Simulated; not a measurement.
# What PBE and CCSD(T) cost for VO

VO has 2 atoms, and is taken here as neutral and with spin multiplicity 2. A run at the CCSD(T)/def2-TZVPP level (95 basis functions) took 38 s, on one NVIDIA H100 GPU and 2 threads of an AMD EPYC 7R13 (Zen 3). Every run below took under a minute.

Neighbour distances: V–O 1.57 Å. Single points, run with an electronic-structure code. Settings: def2-TZVPP (95 functions).

| Method | Energy (hartree) | Correlation energy (hartree) | Wall time | Hardware | Notes |
| --- | --- | --- | --- | --- | --- |
| PBE | −1018.92786 | – | 7.5 s | 1 × NVIDIA H100 + 2 threads, AMD EPYC 7R13 (Zen 3) | unrestricted |
| r²SCAN | −1019.15797 | – | 6.0 s | 1 × NVIDIA H100 + 2 threads, AMD EPYC 7R13 (Zen 3) | unrestricted |
| HF | −1017.72986 | – | 22 s | 1 thread, AMD EPYC 7R13 (Zen 3) | unrestricted |
| B3LYP | −1019.23369 | – | 2.6 s | 1 × NVIDIA H100 + 2 threads, AMD EPYC 7R13 (Zen 3) | unrestricted |
| PBE0 | −1018.92002 | – | 2.5 s | 1 × NVIDIA H100 + 2 threads, AMD EPYC 7R13 (Zen 3) | unrestricted |
| ωB97M-V | −1019.12587 | – | 8.0 s | 1 × NVIDIA H100 + 2 threads, AMD EPYC 7R13 (Zen 3) | unrestricted |
| PBE-QIDH | −1018.68159 | – | 4.1 s | 1 × NVIDIA H100 + 2 threads, AMD EPYC 7R13 (Zen 3) | 10 frozen orbitals; unrestricted |
| RPA@PBE | −1018.28601 | −0.65418 | 9.0 s | 1 × NVIDIA H100 + 2 threads, AMD EPYC 7R13 (Zen 3) | 10 frozen orbitals; unrestricted |
| CCSD(T) | −1018.10927 | −0.45580 | 38 s | 1 × NVIDIA H100 + 2 threads, AMD EPYC 7R13 (Zen 3) | 10 frozen orbitals; restricted open-shell |

No ratio to PBE is drawn for the higher levels, because of different settings or searches for a lower state. ⟨S²⟩ of the unrestricted determinant reaches 2.17, against 0.75 for a pure spin state. The T1 diagnostic reaches 0.065, so coupled cluster is less dependable here than usual.

The CCSD(T) run was launched with `dft run in.yaml --threads 2 --pin off --events-out ev --progress --plain --max-ram 16896MiB --backend cuda --devices 0, --max-vram 18GiB`.

Each time is the wall time of a single run on a shared host, where other jobs can slow it. Other jobs may have used the GPU too. The times of the program are those of a development build of December 2026. Unless noted, its times include a search for a lower state from other starts. Results belong to these settings; their convergence is not shown here.
